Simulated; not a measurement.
# Timings for C4H7FSi2: r²SCAN, CCSD(T) and more

C4H7FSi2 (SMILES C=C[SiH](F)C#C[SiH3]) has 14 atoms, and is taken here as neutral and with spin multiplicity 1. A run at the CCSD(T)/def2-SVP level (141 basis functions) finished in 24 s, on 4 threads of an Arm Neoverse V1. Every run below took under a minute.

Neighbour distances include: Si–F 1.64 Å, Si–C 1.84 to 1.86 Å, C–C 1.24 to 1.35 Å, Si–H 1.50 Å. Single points, run with an electronic-structure code. Hardware for each run: 4 threads of an Arm Neoverse V1.

| Method | Basis | Energy (hartree) | Correlation energy (hartree) | Wall time | Notes |
| --- | --- | --- | --- | --- | --- |
| MP2 | def2-TZVPP (337 functions) | −834.09804 | −1.10854 | 11 s | 15 frozen orbitals |
| CCSD(T) | def2-SVP (141 functions) | −833.46018 | −0.98327 | 24 s | 15 frozen orbitals |

No ratio is drawn from the two times, since the runs differ in settings.

Another geometry was used too. Neighbour distances include: Si–F 1.62 Å, Si–C 1.85 to 1.88 Å, C–C 1.21 to 1.32 Å, Si–H 1.46 to 1.47 Å. Single point, run with an electronic-structure code. Settings: def2-SVP (141 functions); no search from other starts. r²SCAN-D4 took 2.0 s on 4 threads of an Arm Neoverse V1. Result: energy −834.87779 hartree.

The CCSD(T)/def2-SVP run was launched with `dft run input.yaml --threads 4 --pin off --max-ram 7830MiB --events-out events.jsonl --progress --plain --runs-dir runs`.

Each time is the wall time of a single run on a host shared with other jobs, which makes it rough. The program was a development build of December 2026, and later builds may differ in speed. Unless noted, its times include a search for a lower state from other starts. Results belong to these settings; their convergence is not shown here.
